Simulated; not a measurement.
# How long does CCSD(T) take for C5H9GeN?

C5H9GeN (SMILES Cc1cc[c]([GeH3])[nH]1) has 16 atoms, and is taken here as neutral and with spin multiplicity 1. A run at the CCSD(T)/def2-SVP level (161 basis functions) needed 4.6 min, on 2 threads of an AMD EPYC (Zen 3). Every run below took under five minutes.

Neighbour distances include: Ge–C 1.93 Å, C–N 1.38 to 1.39 Å, C–C 1.40 to 1.49 Å, Ge–H 1.55 to 1.56 Å. Single points, computed with an electronic-structure code. Each run used 2 threads of an AMD EPYC (Zen 3).
- MP2 (def2-TZVPP, 360 functions; 15 frozen orbitals): 67 s; energy −2325.75060 hartree, correlation energy −1.28521 hartree
- CCSD(T) (def2-SVP, 161 functions; 15 frozen orbitals): 4.6 min; energy −2325.09670 hartree, correlation energy −1.16480 hartree

No cost ratio is given, since the runs differ in settings.

Another geometry was used too. Neighbour distances include: Ge–C 1.92 Å, C–N 1.36 to 1.37 Å, C–C 1.37 to 1.49 Å, Ge–H 1.49 to 1.50 Å. Single point, run with an electronic-structure code. Settings: def2-SVP (161 functions); no search from other starts. r²SCAN-D4 took 7.2 s on 2 threads of an AMD EPYC (Zen 3). Result: energy −2327.09577 hartree, HOMO–LUMO gap 5.05 eV.

The CCSD(T)/def2-SVP run was launched with `dft run input.yaml --threads 2 --pin off --max-ram 5220MiB --events-out events.jsonl --progress --plain --runs-dir runs`.

Each time is the wall time of a single run on a shared host, where other jobs can slow it. The times of the program are those of a development build of December 2026. Unless noted, its times include a search for a lower state from other starts. Results belong to these settings; their convergence is not shown here.
